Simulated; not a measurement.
# Timings for C21H15O6Rh: PBE, RPA@PBE and more

C21H15O6Rh has 43 atoms, and is taken here as neutral and with spin multiplicity 1. A run at the RPA@PBE/def2-SVP level (484 basis functions) took 10 s, on one NVIDIA H100 GPU and 2 threads of an AMD EPYC 7R13 (Zen 3), building on an earlier run. Every run below took under a minute.

Neighbour distances: Rh–O 2.00 to 2.01 Å, C–O 1.29 Å, C–C 1.39 to 1.47 Å, C–H 1.09 to 1.10 Å. Single points, run with an electronic-structure code. Settings: core potential. Each run used one NVIDIA H100 GPU and 2 threads of an AMD EPYC 7R13 (Zen 3).

| Method | Basis | Energy (hartree) | Correlation energy (hartree) | HOMO–LUMO gap (eV) | Dipole (D) | Wall time | Notes |
| --- | --- | --- | --- | --- | --- | --- | --- |
| BLYP-D4 | def2-TZVP (967 functions) | −1371.47099 | – | 2.11 | – | 9.0 s | no search from other starts; density fitting; started from an earlier run |
| PBE-D4 | def2-TZVP (967 functions) | −1370.33926 | – | 2.09 | – | 13 s | no search from other starts; density fitting; started from an earlier run |
| r²SCAN-D4 | def2-TZVP (967 functions) | −1371.12456 | – | 2.36 | 0.02 | 19 s | no search from other starts; density fitting; started from an earlier run; also forces |
| B3LYP-D4 | def2-TZVP (967 functions) | −1371.84430 | – | 3.64 | – | 12 s | no search from other starts; density fitting; started from an earlier run |
| HSE06 | def2-SVPD (712 functions) | −1368.83488 | – | – | 0.02 | 23 s | unrestricted; density fitting; also forces |
| r²SCAN0-D4 | def2-TZVP (967 functions) | −1370.85460 | – | 4.20 | – | 13 s | no search from other starts; density fitting; started from an earlier run |
| PBE0-DH | def2-mTZVP (621 functions) | −1369.94816 | – | – | – | 11 s | 27 frozen orbitals; unrestricted; no search from other starts; density fitting |
| MP2 | def2-SVP (484 functions) | −1366.06256 | −4.19998 | – | – | 9.0 s | 27 frozen orbitals; no search from other starts; started from an earlier run |
| RPA@PBE | def2-SVP (484 functions) | −1367.95905 | −6.43998 | – | – | 10 s | 27 frozen orbitals; no search from other starts; started from an earlier run |

No ratio to PBE-D4/def2-TZVP is drawn for the higher levels, because of different settings or a start from an earlier run. A busy host probably lengthened the runs of r²SCAN-D4/def2-TZVP, B3LYP-D4/def2-TZVP and r²SCAN0-D4/def2-TZVP.

The RPA@PBE/def2-SVP run was launched with `dft run in.yaml --threads 2 --pin off --events-out ev --progress --plain --max-ram 22528MiB --backend cuda --devices 0, --max-vram 18GiB`.

Times are wall-clock times, each measured once on a shared host, where other jobs can slow it. Other jobs may have used the GPU too. The program was a development build of December 2026, and later builds may differ in speed. Unless noted, its times include a search for a lower state from other starts. The results hold for the settings shown, and need not be converged.
